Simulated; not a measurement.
What r²SCAN and CCSD(T) cost for C5H6O2Se

C5H6O2Se (SMILES O=C(O)C1CC=C[Se]1) has 14 atoms, and is taken here as neutral and with spin multiplicity 1. A run at the CCSD(T)/def2-SVP level (160 basis functions) needed 49 s, on 4 threads of an Intel Xeon Platinum 8259CL (Cascade Lake). Every run below took under a minute.

Neighbour distances include: C–Se 1.91 to 2.01 Å, C–O 1.22 to 1.36 Å, C–C 1.35 to 1.54 Å, O–H 0.98 Å. Single points, computed with an electronic-structure code. Each one ran with 4 threads of an Intel Xeon Platinum 8259CL (Cascade Lake).

Method   Basis                       Energy (hartree)  Correlation energy (hartree)  Wall time  Notes
MP2      def2-TZVPP (349 functions)  −2744.07267       −1.54424                      14 s       16 frozen orbitals
CCSD(T)  def2-SVP (160 functions)    −2743.18561       −1.35183                      49 s       16 frozen orbitals

No cost ratio is given, since the runs differ in settings.

Another geometry was used too. Neighbour distances include: C–Se 1.89 to 2.00 Å, C–O 1.20 to 1.34 Å, C–C 1.32 to 1.53 Å, O–H 0.97 Å. Single point, computed with an electronic-structure code. Settings: def2-SVP (160 functions); no search from other starts. r²SCAN-D4 took 2.1 s on 4 threads of an Intel Xeon Platinum 8259CL (Cascade Lake). Result: energy −2745.40308 hartree.

The CCSD(T)/def2-SVP run was launched with:
    dft run input.yaml --threads 4 --pin off --max-ram 7830MiB --events-out events.jsonl --progress --plain --runs-dir runs

Each time is the wall time of a single run on a host shared with other jobs, which makes it rough. The program was a development build of December 2026, and later builds may differ in speed. Unless noted, its times include a search for a lower state from other starts. The results hold for the settings shown, and need not be converged.
